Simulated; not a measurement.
# The cost of calculations on In4H4Se4

In4H4Se4 has 12 atoms, and is taken here with a charge of +1 and with spin multiplicity 2. A run at the PBE0-D4/def2-TZVP level (416 basis functions) finished in 25 s, on one NVIDIA H100 GPU and 2 threads of an AMD EPYC 7R13 (Zen 3). Every run below took under a minute.

Neighbour distances: In–Se 2.70 Å, In–H 1.73 Å. Single points, computed with an electronic-structure code. Settings: def2-TZVP (416 functions); unrestricted; no search from other starts; density fitting; core potential. Each run used one NVIDIA H100 GPU and 2 threads of an AMD EPYC 7R13 (Zen 3).
- PBE-D4 (started from an earlier run): 15 s; energy −10367.82855 hartree
- HF (started from an earlier run): 8.5 s; energy −10358.61541 hartree
- PBE0-D4: 25 s; energy −10368.12356 hartree

No ratio to PBE-D4 is drawn for PBE0-D4, since the runs differ in settings.

The PBE0-D4 run was launched with `dft run in.yaml --threads 2 --pin off --events-out ev --progress --plain --max-ram 32768MiB --backend cuda --devices 0, --max-vram 18GiB`.

Each time is the wall time of a single run on a shared host, where other jobs can slow it. Other jobs may have used the GPU too. The program was a development build of December 2026, and later builds may differ in speed. The results hold for the settings shown, and need not be converged.
